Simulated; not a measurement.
# Ti35VO72: results and run times by method

The system is a supercell of composition Ti35VO72 with a charge of −1 per cell. A run at the HSE06 level (108 atoms, 1×1×1 shifted k mesh) finished in 82 s, on one NVIDIA GB200 GPU and 8 threads of an Arm Neoverse V2. Every run below took under five minutes.

Cell: 108 atoms, edges of 11.311, 11.311 and 9.548 Å, angles of 90°, 11.31 Å³ per atom. Single point with forces, populations and analysis of states, computed with an electronic-structure code. Settings: plane waves to 420 eV with PAW; a 1×1×1 shifted k mesh; no spin polarisation; symmetry off. HSE06 took 82 s on one NVIDIA GB200 GPU and 8 threads of an Arm Neoverse V2. Result: gap 0.48 eV, largest force 1.571 eV/Å.

The forces show that the atoms are well away from equilibrium.

Starting cell: 108 atoms, edges of 11.311, 11.311 and 9.548 Å, angles of 90°, 11.31 Å³ per atom. Its atoms' positions may differ from those above. Relaxation of the atoms, run with an electronic-structure code. Further output: populations. Settings: plane waves to 420 eV with PAW; a 1×1×1 shifted k mesh; no spin polarisation; symmetry off. PBEsol took 7.8 s on one NVIDIA GB200 GPU and 8 threads of an Arm Neoverse V2. Result: gap 0.08 eV.

The HSE06 run was launched with `dft run in.yaml --threads 8 --pin off --max-ram 118750MiB --runs-dir r --events-out ev --progress --plain --backend cuda --devices 0, --max-vram 170GiB`.

Each time is the wall time of a single run on a shared host, where other jobs can slow it. Other jobs may have used the GPU too. The program was a development build of December 2026, and later builds may differ in speed. Gaps lie between the cell's highest filled and lowest empty level on the k mesh. The results hold for the settings shown, and need not be converged.
